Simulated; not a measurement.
# Timings for C6H12Cl4Si4: PBE, PBE0 and more

C6H12Cl4Si4 has 26 atoms, and is taken here with a charge of +1 and with spin multiplicity 2. A run at the PBE0-D4/def2-SVP level (288 basis functions) finished in 59 s, on 4 threads of an AMD EPYC 7R43 (Zen 3). Every run below took under five minutes.

Neighbour distances: Si–Cl 2.10 Å, Si–C 1.89 Å, C–H 1.11 Å. Single points, computed with an electronic-structure code. Settings: no search from other starts. Each one ran with 4 threads of an AMD EPYC 7R43 (Zen 3).

| Method | Basis | Energy (hartree) | Wall time | Notes |
| --- | --- | --- | --- | --- |
| PBE-D4 | def2-SVP (288 functions) | −3231.94767 | 40 s | unrestricted; started from an earlier run |
| revPBE | 6-31++G** (356 functions) | −3233.90119 | 72 s | restricted open-shell |
| PBE0-D4 | def2-SVP (288 functions) | −3232.23706 | 59 s | unrestricted |

No ratio to PBE-D4/def2-SVP is drawn for PBE0-D4/def2-SVP, since the runs differ in settings.

The PBE0-D4/def2-SVP run was launched with `dft run in.yaml --threads 4 --pin off --events-out ev --progress --plain --max-ram 6963MiB`.

Times are wall-clock times, each measured once on a host shared with other jobs, which makes it rough. The program was a development build of December 2026, and later builds may differ in speed. Results belong to these settings; their convergence is not shown here.
